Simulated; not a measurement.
# Timings for SiBr4: r²SCAN, CCSD(T) and more

SiBr4 (SMILES Br[Br+][Si-](Br)Br) has 5 atoms, and is taken here as neutral and with spin multiplicity 1. A run at the CCSD(T)/def2-SVP level (146 basis functions) finished in 2.3 min, on 2 threads of an Intel Xeon at 2.5 GHz (Skylake/Cascade Lake). Every run below took under five minutes.

Neighbour distances: Br–Br 2.60 Å, Si–Br 2.22 to 2.28 Å. Single points, run with an electronic-structure code. Hardware for each run: 2 threads of an Intel Xeon at 2.5 GHz (Skylake/Cascade Lake).

| Method | Basis | Energy (hartree) | Correlation energy (hartree) | HOMO–LUMO gap (eV) | Dipole (D) | Wall time | Notes |
| --- | --- | --- | --- | --- | --- | --- | --- |
| PBE0 | def2-SVPD (188 functions) | −10583.54925 | – | 2.85 | 4.85 | 22 s | also forces |
| MP2 | def2-TZVPP (234 functions) | −10579.87932 | −1.24084 | – | – | 85 s | 41 frozen orbitals |
| CCSD(T) | def2-SVP (146 functions) | −10578.34115 | −1.07515 | – | – | 2.3 min | 41 frozen orbitals |

No ratio to PBE0/def2-SVPD is drawn for MP2/def2-TZVPP or CCSD(T)/def2-SVP, since the runs differ in settings.

Another geometry was used too. Neighbour distances: Br–Br 2.32 Å, Si–Br 2.21 to 2.70 Å. Single point, run with an electronic-structure code. Settings: def2-SVP (146 functions); no search from other starts. r²SCAN-D4 took 7.8 s on 2 threads of an Intel Xeon at 2.5 GHz (Skylake/Cascade Lake). Result: energy −10584.77728 hartree.

The CCSD(T)/def2-SVP run was launched with `dft run input.yaml --threads 2 --pin off --max-ram 4350MiB --events-out events.jsonl --progress --plain --runs-dir runs`.

Times are wall-clock times, each measured once on a shared host, where other jobs can slow it. The times of the program are those of a development build of December 2026. Unless noted, its times include a search for a lower state from other starts. The results hold for the settings shown, and need not be converged.
